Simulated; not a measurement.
# The cost of calculations on Cu4Se2

Cu4Se2 has 6 atoms, and is taken here as neutral and with spin multiplicity 1. A run at the MP2/def2-TZVP level (276 basis functions) needed 7.5 s, on 4 threads of an AMD EPYC 9R45 (Zen 5), building on an earlier run. Every run below took under ten seconds.

Neighbour distances: Se–Se 2.52 Å, Cu–Se 2.36 to 2.50 Å, Cu–Cu 2.39 to 2.57 Å. Single points, computed with an electronic-structure code. Settings: def2-TZVP (276 functions); no search from other starts; started from an earlier run. Each one ran with 4 threads of an AMD EPYC 9R45 (Zen 5).

| Method | Energy (hartree) | Correlation energy (hartree) | HOMO–LUMO gap (eV) | Dipole (D) | Wall time | Notes |
| --- | --- | --- | --- | --- | --- | --- |
| PBE-D4 | −11363.74329 | – | 1.34 | 3.47 | 3.3 s | also forces |
| r²SCAN-D4 | −11365.33595 | – | 1.58 | – | 4.9 s |  |
| PBE0-D4 | −11363.85209 | – | 3.07 | – | 7.0 s |  |
| r²SCAN0-D4 | −11365.08588 | – | 3.24 | – | 8.5 s |  |
| r²SCANh-D4 | −11365.23232 | – | 2.26 | – | 8.0 s |  |
| MP2 | −11357.84289 | −2.31733 | – | – | 7.5 s | 54 frozen orbitals |

No ratio to PBE-D4 is drawn for the higher levels, since the runs differ in settings.

The MP2 run was launched with `dft run in.yaml --threads 4 --pin off --events-out ev --progress --plain --max-ram 4787MiB`.

Times are wall-clock times, each measured once on a shared host, where other jobs can slow it. The times of the program are those of a development build of December 2026. Results belong to these settings; their convergence is not shown here.
